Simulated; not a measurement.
# Timings for C6H5NO: r²SCAN, CCSD(T) and more

C6H5NO (SMILES C#Cc1occc1N) has 13 atoms, and is taken here as neutral and with spin multiplicity 1. A run at the CCSD(T)/def2-SVP level (137 basis functions) finished in 2.0 min, on 2 threads of an AMD EPYC (Zen 3). Every run below took under five minutes.

Neighbour distances include: C–O 1.34 to 1.38 Å, C–N 1.38 Å, C–C 1.22 to 1.43 Å, N–H 1.01 to 1.02 Å. Single points, computed with an electronic-structure code. Hardware for each run: 2 threads of an AMD EPYC (Zen 3).
- MP2 (def2-TZVPP, 318 functions; 8 frozen orbitals): 41 s; energy −360.83466 hartree, correlation energy −1.36841 hartree
- CCSD(T) (def2-SVP, 137 functions; 8 frozen orbitals): 2.0 min; energy −360.25766 hartree, correlation energy −1.20034 hartree

No ratio is drawn from the two times, since the runs differ in settings.

Another geometry was used too. Neighbour distances include: C–O 1.34 to 1.37 Å, C–N 1.38 Å, C–C 1.20 to 1.42 Å, N–H 1.01 Å. Single point, run with an electronic-structure code. Settings: def2-SVP (137 functions); no search from other starts. r²SCAN-D4 took 6.6 s on 2 threads of an AMD EPYC (Zen 3). Result: energy −361.05993 hartree, HOMO–LUMO gap 3.80 eV.

The CCSD(T)/def2-SVP run was launched with `dft run input.yaml --threads 2 --pin off --max-ram 5220MiB --events-out events.jsonl --progress --plain --runs-dir runs`.

Each time is the wall time of a single run on a shared host, where other jobs can slow it. The program was a development build of December 2026, and later builds may differ in speed. Unless noted, its times include a search for a lower state from other starts. The results hold for the settings shown, and need not be converged.
